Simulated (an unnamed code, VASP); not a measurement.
# How long does HSE06 take for LuCl3?

The system is a crystal of composition LuCl3. A run at the HSE06 level (8 atoms, 3×3×4 k mesh) took 1.7 min in the unnamed code, on 4 threads of an Arm Neoverse V2.

Cell: 8 atoms, space group P6_3/mmc, edges of 9.022, 9.022 and 3.485 Å, angles of 90°, 90° and 120°, 30.71 Å³ per atom. Single points with forces, stress and bands on a path, computed with the unnamed code. Settings: no spin polarisation. Each run used 4 threads of an Arm Neoverse V2.

| Method | Basis | k mesh | Gap (eV) | Pressure (GPa) | Largest force (eV/Å) | Wall time | Notes |
| --- | --- | --- | --- | --- | --- | --- | --- |
| PBE | PAW, 420 eV | 6×6×8 | 3.42 | 1.5 | 0.105 | 13 s |  |
| r²SCAN | PAW, 500 eV | 6×6×8 | 3.88 | 0.6 | 0.002 | 16 s |  |
| HSE06 | PAW, 420 eV | 3×3×4 | 4.77 | 1.2 | 0.007 | 1.7 min |  |
| PBE0 | PAW, 420 eV | 3×3×4 | 5.52 | 1.2 | 0.007 | 1.8 min | also fields on a grid |

No ratio to PBE is drawn for r²SCAN, HSE06 or PBE0, since the runs differ in settings.

Starting cell: 8 atoms, space group P6_3/mmc, edges of 9.464, 9.464 and 3.473 Å, angles of 90°, 90° and 120°, 33.67 Å³ per atom. Relaxation of cell and atoms, run with VASP 6.6.1. Settings: plane waves to 660 eV with PAW (Cl, Lu); a 3×3×8 k mesh; no spin polarisation; r²SCAN. Result: relaxed volume 34.17 Å³/atom, gap 4.17 eV.

The HSE06 run was launched with `dft run input.yaml --threads 4 --pin off --max-ram 5529MiB --backend cpu --events-out ev --progress --plain --runs-dir out`.

Times are wall-clock times, each measured once on a shared host, where other jobs can slow it. The unnamed code was a development build of December 2026, and later builds may differ in speed. Gaps are read on the k mesh, which can miss the band edges. Results belong to these settings; their convergence is not shown here.
